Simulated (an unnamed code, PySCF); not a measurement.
# C6H14 at 14 levels of theory: results, times and hardware

C6H14 (SMILES CC(C)C(C)C) has 20 atoms, and is taken here as neutral and with spin multiplicity 1. A run at the CCSD(T)/def2-TZVPP level (382 basis functions) finished in 18 s in the unnamed code, on one NVIDIA H100 GPU and 2 threads of an AMD EPYC 7R13 (Zen 3).

Neighbour distances: C–C 1.52 to 1.54 Å, C–H 1.09 to 1.10 Å. Single points, computed with the unnamed code. Hardware for each run: one NVIDIA H100 GPU and 2 threads of an AMD EPYC 7R13 (Zen 3).

| Method | Basis | Energy (hartree) | Correlation energy (hartree) | HOMO–LUMO gap (eV) | Dipole (D) | Wall time | Notes |
| --- | --- | --- | --- | --- | --- | --- | --- |
| LDA | def2-TZVPP (382 functions) | −234.88900 | – | 7.43 | – | 5.5 s |  |
| revPBE-D4 | def2-TZVPP (382 functions) | −237.13301 | – | 7.60 | – | 4.3 s |  |
| B97M-V | def2-TZVPP (382 functions) | −237.17570 | – | 8.07 | – | 4.3 s |  |
| r²SCAN-D4 | def2-TZVPP (382 functions) | −237.01459 | – | 8.51 | 0.14 | 6.5 s | also forces |
| BHLYP-D4 | def2-TZVPP (382 functions) | −237.02433 | – | 11.57 | – | 5.0 s |  |
| HSE06-D4 | def2-TZVPP (382 functions) | −236.86231 | – | 8.90 | – | 3.5 s |  |
| PBE0-D4 | def2-TZVPP (382 functions) | −236.87914 | – | 9.67 | – | 2.9 s |  |
| B2PLYP | def2-TZVPP (382 functions) | −236.92772 | – | – | – | 7.5 s | 6 frozen orbitals |
| MP2 | def2-QZVPP (762 functions) | −236.60118 | −1.13851 | – | – | 9.0 s | 6 frozen orbitals |
| RPA@PBE | def2-TZVPP (382 functions) | −237.21591 | −1.81970 | – | – | 4.8 s | 6 frozen orbitals |
| CCSD(T) | def2-TZVPP (382 functions) | −236.63858 | −1.18717 | – | – | 18 s | 6 frozen orbitals |

No ratio to LDA/def2-TZVPP is drawn for the higher levels, because of different settings or a GPU on a shared host.

Another geometry was used too. Neighbour distances: C–C 1.53 to 1.54 Å, C–H 1.09 to 1.10 Å. Single points, run with PySCF 2.14.0. Settings: 6-31G* (112 functions). Each one ran with 1 thread of an Intel Xeon at 2.7 GHz.

| Method | Energy (hartree) | Correlation energy (hartree) | HOMO–LUMO gap (eV) | Dipole (D) | Notes |
| --- | --- | --- | --- | --- | --- |
| PBE | −236.71405 | – | 8.61 | 0.08 |  |
| r²SCAN | −236.90707 | – | 9.39 | 0.08 |  |
| B3LYP | −237.07679 | – | 10.39 | 0.07 |  |
| B2PLYP | −236.74535 | – | – | – | 6 frozen orbitals |
| CCSD(T) | −236.25365 | −0.89257 | – | – | 6 frozen orbitals |

The CCSD(T)/def2-TZVPP run was launched with `dft run in.yaml --threads 2 --pin off --events-out ev --progress --plain --max-ram 32768MiB --backend cuda --devices 0, --max-vram 18GiB`.

Each time is the wall time of a single run on a shared host, where other jobs can slow it. Other jobs may have used the GPU too. The times of the unnamed code are those of a development build of December 2026. Unless noted, its times include a search for a lower state from other starts. Results belong to these settings; their convergence is not shown here.
